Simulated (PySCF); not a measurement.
# What ωB97X and CAM-B3LYP cost for C5H8FO2

C5H8FO2 (SMILES C=C(CC)C([O-])(O)F) has 16 atoms, and is taken here with a charge of −1 and with spin multiplicity 1. A run at the CAM-B3LYP-D3(BJ)/aug-cc-pVDZ level (256 basis functions) took 15 s in PySCF, on 1 thread of an Arm Neoverse V1. Every run below took under a minute.

Neighbour distances include: C–F 1.55 Å, C–O 1.26 to 1.41 Å, C–C 1.34 to 1.53 Å, O–H 0.96 Å. Single points, computed with PySCF 2.14.0 (with in-house routines). Settings: density fitting. Each one ran with 1 thread of an Arm Neoverse V1.

| Method | Basis | Energy (hartree) | HOMO–LUMO gap (eV) | Wall time |
| --- | --- | --- | --- | --- |
| CAM-B3LYP-D3(BJ) | aug-cc-pVDZ (256 functions) | −445.56618 | 6.21 | 15 s |
| ωB97X-D3(BJ) | ma-def2-SVP (184 functions) | −445.50396 | 8.87 | 11 s |

No cost ratio is given, since the runs differ in settings.

Times are wall-clock times, each measured once on a shared host, where other jobs can slow it. Results belong to these settings; their convergence is not shown here.
